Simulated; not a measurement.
# NiNH13O5 at 10 levels of theory: results, times and hardware

NiNH13O5 has 20 atoms, and is taken here with a charge of +2 and with spin multiplicity 3, which need not be its ground state. A run at the CCSD(T)/def2-SVP level (180 basis functions) needed 9.0 s, on one NVIDIA H100 GPU and 2 threads of an AMD EPYC 7R13 (Zen 3), building on an earlier run. Every run below took under a minute.

Neighbour distances: Ni–O 2.07 to 2.08 Å, Ni–N 2.07 Å, O–H 0.97 Å, N–H 1.03 Å. Single points, run with an electronic-structure code. Settings: unrestricted. Each run used one NVIDIA H100 GPU and 2 threads of an AMD EPYC 7R13 (Zen 3).

| Method | Basis | Energy (hartree) | Correlation energy (hartree) | Wall time | Notes |
| --- | --- | --- | --- | --- | --- |
| PBE-D4 | def2-TZVP (309 functions) | −1946.06893 | – | 3.8 s | no search from other starts; started from an earlier run |
| B97M-V | def2-TZVP (309 functions) | −1946.34799 | – | 4.9 s | no search from other starts; started from an earlier run |
| r²SCAN-D4 | def2-TZVP (309 functions) | −1946.57434 | – | 5.5 s | no search from other starts; started from an earlier run |
| HF | STO-3G (61 functions) | −1920.39223 | – | 2.4 s | no search from other starts |
| HSE06-D4 | def2-TZVP (309 functions) | −1946.06897 | – | 6.0 s | no search from other starts; started from an earlier run; also forces |
| PBE0 | def2-TZVP (309 functions) | −1946.08335 | – | 14 s |  |
| B2PLYP | def2-TZVP (309 functions) | −1946.26504 | – | 4.4 s | 11 frozen orbitals; no search from other starts; started from an earlier run |
| MP2 | def2-TZVP (309 functions) | −1945.04409 | −2.00810 | 2.9 s | 11 frozen orbitals; no search from other starts; started from an earlier run |
| RPA@PBE | def2-TZVP (309 functions) | −1945.91931 | −3.03896 | 4.6 s | 11 frozen orbitals; no search from other starts; started from an earlier run |
| CCSD(T) | def2-SVP (180 functions) | −1943.91750 | −1.59530 | 9.0 s | 11 frozen orbitals; no search from other starts; started from an earlier run |

No ratio to PBE-D4/def2-TZVP is drawn for the higher levels, because of different settings or a start from an earlier run. ⟨S²⟩ of the unrestricted determinant reaches 3.00, against 2.00 for a pure spin state. A busy host probably lengthened the run of HF/STO-3G.

The CCSD(T)/def2-SVP run was launched with `dft run in.yaml --threads 2 --pin off --events-out ev --progress --plain --max-ram 22528MiB --backend cuda --devices 0, --max-vram 18GiB`.

Each time is the wall time of a single run on a host shared with other jobs, which makes it rough. Other jobs may have used the GPU too. The times of the program are those of a development build of December 2026. Unless noted, its times include a search for a lower state from other starts. The results hold for the settings shown, and need not be converged.
